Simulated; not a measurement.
# PdTl2: results and run times by method

The system is a crystal of composition PdTl2. A relaxation of cell and atoms at the r²SCAN level (6 atoms, 8×8×8 k mesh) took 4.6 min, on 1 thread of an Arm Neoverse V1. Every run below took under five minutes.

Starting cell: 6 atoms, space group I4/mcm, edges of 5.548 Å, angles of 105.6°, 105.6° and 117.6°, 21.58 Å³ per atom. Relaxations of cell and atoms, computed with an electronic-structure code. Settings: no spin polarisation.
- PBE (plane waves to 420 eV with PAW; 4×4×4 mesh): 34 s on 1 thread of an Arm Neoverse V2; relaxed volume 23.42 Å³/atom, no gap
- PBEsol (plane waves to 420 eV with PAW; 8×8×8 mesh): 1.7 min on 1 thread of an Arm Neoverse V1; relaxed volume 21.65 Å³/atom, no gap
- r²SCAN (plane waves to 500 eV with PAW; 8×8×8 mesh; also fields on a grid): 4.6 min on 1 thread of an Arm Neoverse V1; relaxed volume 22.49 Å³/atom, no gap

No ratio to PBE is drawn for r²SCAN, since the runs differ in hardware and settings.

The r²SCAN run was launched with `dft run input.yaml --threads 1 --pin off --max-ram 2560MiB --backend cpu --events-out ev --progress --plain --runs-dir out`.

Times are wall-clock times, each measured once on a host shared with other jobs, which makes it rough. The program was a development build of December 2026, and later builds may differ in speed. The results hold for the settings shown, and need not be converged.
